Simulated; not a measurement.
# How long does CCSD(T) take for CH6AlFSi2?

CH6AlFSi2 (SMILES F[Si]1([SiH3])[CH2][AlH]1) has 11 atoms, and is taken here as neutral and with spin multiplicity 1. A run at the CCSD(T)/def2-TZVPP level (272 basis functions) took 2.8 min, on 4 threads of an Arm Neoverse V1. Every run below took under five minutes.

Neighbour distances include: Si–Si 2.33 Å, Al–Si 2.33 Å, Si–F 1.61 Å, Si–C 1.88 Å. Single points, computed with an electronic-structure code. Each one ran with 4 threads of an Arm Neoverse V1.

| Method | Basis | Energy (hartree) | Correlation energy (hartree) | HOMO–LUMO gap (eV) | Dipole (D) | Wall time | Notes |
| --- | --- | --- | --- | --- | --- | --- | --- |
| PBE-D4 | def2-TZVPP (272 functions) | −962.48490 | – | 2.46 | 1.92 | 3.2 s | also forces |
| r²SCAN-D4 | def2-TZVPP (272 functions) | −962.92237 | – | 2.86 | 1.98 | 6.5 s | also forces |
| PBE0-D4 | def2-TZVPP (272 functions) | −962.56953 | – | 4.17 | – | 4.1 s |  |
| ωB97M-V | def2-TZVPP (272 functions) | −962.95056 | – | 7.78 | 2.04 | 15 s | also forces |
| ωB97X-V | def2-TZVPP (272 functions) | −962.88666 | – | 8.23 | – | 11 s |  |
| B2PLYP | def2-TZVPP (272 functions) | −962.61094 | – | – | – | 7.5 s | 17 frozen orbitals |
| MP2 | def2-QZVPP (504 functions) | −961.49917 | −0.79751 | – | – | 27 s | 17 frozen orbitals |
| CCSD(T) | def2-TZVPP (272 functions) | −961.49172 | −0.82138 | – | – | 2.8 min | 17 frozen orbitals |

With matching settings and hardware, r²SCAN-D4/def2-TZVPP took about 2.0 times as long as PBE-D4/def2-TZVPP, and ωB97M-V/def2-TZVPP about 4.7 times. No ratio to PBE-D4/def2-TZVPP is drawn for the other higher levels, since the runs differ in settings.

The CCSD(T)/def2-TZVPP run was launched with `dft run in.yaml --threads 4 --pin off --events-out ev --progress --plain --max-ram 10444MiB`.

Each time is the wall time of a single run on a shared host, where other jobs can slow it. The program was a development build of December 2026, and later builds may differ in speed. Unless noted, its times include a search for a lower state from other starts. Results belong to these settings; their convergence is not shown here.
